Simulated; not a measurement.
# Mg2H: results and run times by method

Mg2H has 3 atoms, and is taken here with a charge of +1 and with spin multiplicity 5, which need not be its ground state. A run at the full CI/aug-cc-pVDZ level (63 basis functions) took 10 s, on 1 thread of an Arm Neoverse V2. Every run below took under a minute.

Neighbour distances: Mg–Mg 2.84 Å, Mg–H 1.85 Å. Single points, run with an electronic-structure code.

| Method | Basis | Energy (hartree) | Correlation energy (hartree) | Wall time | Hardware | Notes |
| --- | --- | --- | --- | --- | --- | --- |
| PBE | aug-cc-pVDZ (63 functions) | −399.97979 | – | 4.5 s | 1 thread, Arm Neoverse V2 | unrestricted |
| r²SCAN | aug-cc-pVDZ (63 functions) | −400.18666 | – | 11 s | 1 thread, Arm Neoverse V2 | unrestricted |
| HF | aug-cc-pVDZ (63 functions) | −399.35465 | – | 1.3 s | 1 thread, Arm Neoverse V2 | unrestricted |
| B3LYP | aug-cc-pVDZ (63 functions) | −400.25875 | – | 6.5 s | 1 thread, Arm Neoverse V2 | unrestricted |
| PBE0 | aug-cc-pVDZ (63 functions) | −400.02133 | – | 7.0 s | 1 thread, Arm Neoverse V2 | unrestricted |
| ωB97M-V | aug-cc-pVDZ (63 functions) | −400.17880 | – | 20 s | 1 thread, Arm Neoverse V2 | unrestricted |
| B2PLYP | aug-cc-pVDZ (63 functions) | −399.99068 | – | 4.5 s | 1 thread, Arm Neoverse V2 | 10 frozen orbitals; unrestricted |
| MP2 | pcseg-2 (52 functions) | −399.38023 | −0.04166 | 2.8 s | 1 thread, Arm Neoverse V2 | no frozen orbitals; unrestricted; also forces |
| RPA@PBE | aug-cc-pVDZ (63 functions) | −399.42862 | −0.08292 | 7.0 s | 1 thread, Arm Neoverse V2 | 10 frozen orbitals; unrestricted |
| CCSD(T) | aug-cc-pVDZ (63 functions) | −399.37424 | −0.01960 | 4.8 s | 1 thread, Arm Neoverse V2 | 10 frozen orbitals; unrestricted |
| CCSD(T) | def2-QZVPP (156 functions) | −399.39354 | −0.02214 | 23 s | 4 threads, Arm Neoverse V2 | 10 frozen orbitals; unrestricted |
| CCSDT(Q) | aug-cc-pVDZ (63 functions) | −399.37444 | −0.01979 | 16 s | 1 thread, Arm Neoverse V2 | 10 frozen orbitals; unrestricted |
| full CI | aug-cc-pVDZ (63 functions) | −399.37436 | – | 10 s | 1 thread, Arm Neoverse V2 | 10 frozen orbitals; restricted open-shell |

No ratio to PBE/aug-cc-pVDZ is drawn for the higher levels, because of different hardware or settings or searches for a lower state. CCSDT(Q)/aug-cc-pVDZ lies 0.20 millihartree below CCSD(T)/aug-cc-pVDZ.

The full CI/aug-cc-pVDZ run was launched with `dft run in.yaml --threads 1 --pin off --events-out ev --progress --plain --max-ram 2393MiB`.

Each time is the wall time of a single run on a shared host, where other jobs can slow it. The times of the program are those of a development build of December 2026. Unless noted, its times include a search for a lower state from other starts. The results hold for the settings shown, and need not be converged.
